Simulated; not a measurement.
# How long does CCSD(T) take for C4H6F4?

C4H6F4 has 14 atoms, and is taken here with a charge of +1 and with spin multiplicity 2. A run at the CCSD(T)/def2-TZVPP level (332 basis functions) took 3.3 min, on one NVIDIA H100 GPU and 2 threads of an AMD EPYC 7R13 (Zen 3). Every run below took under five minutes.

Neighbour distances: C–F 1.38 to 1.39 Å, C–C 1.51 to 1.52 Å, C–H 1.09 Å. Single points, computed with an electronic-structure code. Settings: unrestricted. Each run used one NVIDIA H100 GPU and 2 threads of an AMD EPYC 7R13 (Zen 3).

| Method | Basis | Energy (hartree) | Correlation energy (hartree) | Wall time | Notes |
| --- | --- | --- | --- | --- | --- |
| PBE-D4 | def2-TZVPP (332 functions) | −554.65408 | – | 26 s |  |
| r²SCAN-D4 | def2-TZVPP (332 functions) | −554.96603 | – | 34 s |  |
| B3LYP-D4 | def2-TZVPP (332 functions) | −555.22130 | – | 24 s |  |
| PBE0-D4 | def2-TZVPP (332 functions) | −554.64277 | – | 25 s |  |
| ωB97M-V | def2-TZVPP (332 functions) | −555.02469 | – | 14 s |  |
| B2PLYP | def2-TZVPP (332 functions) | −554.84009 | – | 20 s | 8 frozen orbitals |
| MP2 | def2-QZVPP (636 functions) | −554.30785 | −1.79538 | 34 s | 8 frozen orbitals |
| CCSD(T) | def2-TZVPP (332 functions) | −554.24477 | −1.75622 | 3.3 min | 8 frozen orbitals |

No ratio to PBE-D4/def2-TZVPP is drawn for the higher levels, because of different settings or searches for a lower state.

The CCSD(T)/def2-TZVPP run was launched with `dft run in.yaml --threads 2 --pin off --events-out ev --progress --plain --max-ram 32768MiB --backend cuda --devices 0, --max-vram 18GiB`.

Each time is the wall time of a single run on a host shared with other jobs, which makes it rough. Other jobs may have used the GPU too. The times of the program are those of a development build of December 2026. Unless noted, its times include a search for a lower state from other starts. The results hold for the settings shown, and need not be converged.
